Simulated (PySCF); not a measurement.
How long does PBE0 take for C4H5ClO?

C4H5ClO (SMILES CC=CC(=O)Cl) has 11 atoms, and is taken here as neutral and with spin multiplicity 1. An NMR calculation at the PBE0/pcSseg-1 level (134 basis functions) needed 11 s in PySCF, on 1 thread of an Arm Neoverse V1. Every run below took under a minute.

Neighbour distances: C–Cl 1.78 Å, C–O 1.19 Å, C–C 1.34 to 1.48 Å, C–H 1.08 to 1.09 Å. NMR calculations, computed with PySCF 2.14.0 (with in-house routines). Settings: density fitting. Each one ran with 1 thread of an Arm Neoverse V1.

Method  Basis                        Mean C shielding (ppm)  Mean H shielding (ppm)  HOMO–LUMO gap (eV)  Wall time  Notes
KT3     pcSseg-1 (134 functions)     70.6                    27.88                   4.03                21 s       also field gradients and a triplet excitation
PBE0    pcSseg-1 (134 functions)     63.6                    27.70                   6.32                11 s       also field gradients
X3LYP   aug-cc-pVDZ (187 functions)  75.7                    27.78                   5.94                17 s

No ratio to KT3/pcSseg-1 is drawn for PBE0/pcSseg-1 or X3LYP/aug-cc-pVDZ, since the runs differ in settings.

Times are wall-clock times, each measured once on a shared host, where other jobs can slow it. The results hold for the settings shown, and need not be converged.
